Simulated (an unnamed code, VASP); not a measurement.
# How long does HSE06 take for GaB3Sb4?

The system is a crystal of composition GaB3Sb4. A run at the HSE06 level (8 atoms, 4×2×2 k mesh) finished in 96 s in the unnamed code, on 4 threads of an Arm Neoverse V2.

Cell: 8 atoms, space group Amm2, edges of 3.858, 6.741 and 6.741 Å, angles of 70.4°, 90° and 90°, 20.65 Å³ per atom. Single points with forces, stress and bands on a path, run with the unnamed code. Settings: no spin polarisation. Each one ran with 4 threads of an Arm Neoverse V2.

| Method | Basis | k mesh | Gap (eV) | Pressure (GPa) | Largest force (eV/Å) | Wall time |
| --- | --- | --- | --- | --- | --- | --- |
| PBE | PAW, 420 eV | 6×4×4 | none | 1.5 | 0.265 | 22 s |
| r²SCAN | PAW, 500 eV | 6×4×4 | 0.05 | 0.0 | 0.003 | 15 s |
| HSE06 | PAW, 420 eV | 4×2×2 | 0.42 | −0.9 | 0.225 | 96 s |

No ratio to PBE is drawn for r²SCAN or HSE06, since the runs differ in settings.

The cell is the same as above. Single points with forces and stress, computed with VASP 6.6.1. Settings: no spin polarisation.

| Method | Basis | k mesh | Gap (eV) | Pressure (GPa) | Largest force (eV/Å) |
| --- | --- | --- | --- | --- | --- |
| PBE | PAW (B, Ga_d, Sb), 500 eV | 6×4×4 | none | 1.8 | 0.228 |
| r²SCAN | PAW (B, Ga_d, Sb), 550 eV | 6×4×4 | 0.04 | 0.3 | 0.041 |
| HSE06 | PAW (B, Ga_d, Sb), 420 eV | 4×2×2 | 0.46 | −1.6 | 0.180 |

Starting cell: 8 atoms, space group Amm2, edges of 3.875, 6.787 and 6.787 Å, angles of 70.4°, 90° and 90°, 21.01 Å³ per atom. Relaxation of cell and atoms, computed with the unnamed code. Further output: fields on a grid. Settings: plane waves to 500 eV with PAW; a 6×4×4 k mesh; no spin polarisation. r²SCAN took 75 s on 4 threads of an Arm Neoverse V2. Result: relaxed volume 20.65 Å³/atom, gap 0.05 eV.

The HSE06 (unnamed code) run was launched with `dft run input.yaml --threads 4 --pin off --max-ram 6451MiB --backend cpu --events-out ev --progress --plain --runs-dir out`.

Times are wall-clock times, each measured once on a host shared with other jobs, which makes it rough. The times of the unnamed code are those of a development build of December 2026. Gaps are read on the k mesh, which can miss the band edges. The results hold for the settings shown, and need not be converged.
